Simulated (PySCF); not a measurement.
# SiH2F3: results and run times by method

SiH2F3 (SMILES F[SiH2-](F)F) has 6 atoms, and is taken here with a charge of −1 and with spin multiplicity 1. A run at the ωB97X-D3(BJ)/ma-def2-SVP level (86 basis functions) finished in 1.4 s in PySCF, on 1 thread of an Arm Neoverse V1. Every run below took under ten seconds.

Neighbour distances: Si–F 1.67 to 1.74 Å, Si–H 1.50 Å. Single points, computed with PySCF 2.14.0 (with in-house routines). Settings: density fitting. Each run used 1 thread of an Arm Neoverse V1.

| Method | Basis | Energy (hartree) | HOMO–LUMO gap (eV) | Wall time | Notes |
| --- | --- | --- | --- | --- | --- |
| BP86 | def2-SV(P) (64 functions) | −590.16998 | 7.41 | 0.90 s | continuum solvent, diethylether |
| ωB97X-D3(BJ) | ma-def2-SVP (86 functions) | −590.17596 | 11.29 | 1.4 s |  |

No ratio is drawn from the two times, since the runs differ in settings.

Each time is the wall time of a single run on a shared host, where other jobs can slow it. The results hold for the settings shown, and need not be converged.
